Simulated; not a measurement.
# Timings for CuB2: PBEsol and r²SCAN

The system is a crystal of composition CuB2. A relaxation of cell and atoms at the r²SCAN level (6 atoms, 6×6×6 k mesh) needed 1.8 min, on 1 thread of an Arm Neoverse V2. Every run below took under five minutes.

Starting cell: 6 atoms, space group I4/mcm, edges of 4.703 Å, angles of 103.2°, 103.2° and 122.9°, 12.79 Å³ per atom. Relaxation of cell and atoms, computed with an electronic-structure code. Settings: plane waves to 500 eV with PAW; a 6×6×6 k mesh; no spin polarisation. r²SCAN took 1.8 min on 1 thread of an Arm Neoverse V2. Result: relaxed volume 8.85 Å³/atom, no gap.

Starting cell: 6 atoms, space group I4/mcm, edges of 4.619 Å, angles of 103.4°, 103.4° and 122.5°, 12.15 Å³ per atom. Relaxation of cell and atoms, run with an electronic-structure code. Settings: plane waves to 420 eV with PAW; a 6×6×6 k mesh; no spin polarisation. PBEsol took 36 s on 1 thread of an Arm Neoverse V2. Result: relaxed volume 8.67 Å³/atom, no gap.

The r²SCAN run was launched with `dft run input.yaml --threads 1 --pin off --max-ram 2560MiB --backend cpu --events-out ev --progress --plain --runs-dir out`.

Each time is the wall time of a single run on a host shared with other jobs, which makes it rough. The times of the program are those of a development build of December 2026. Results belong to these settings; their convergence is not shown here.
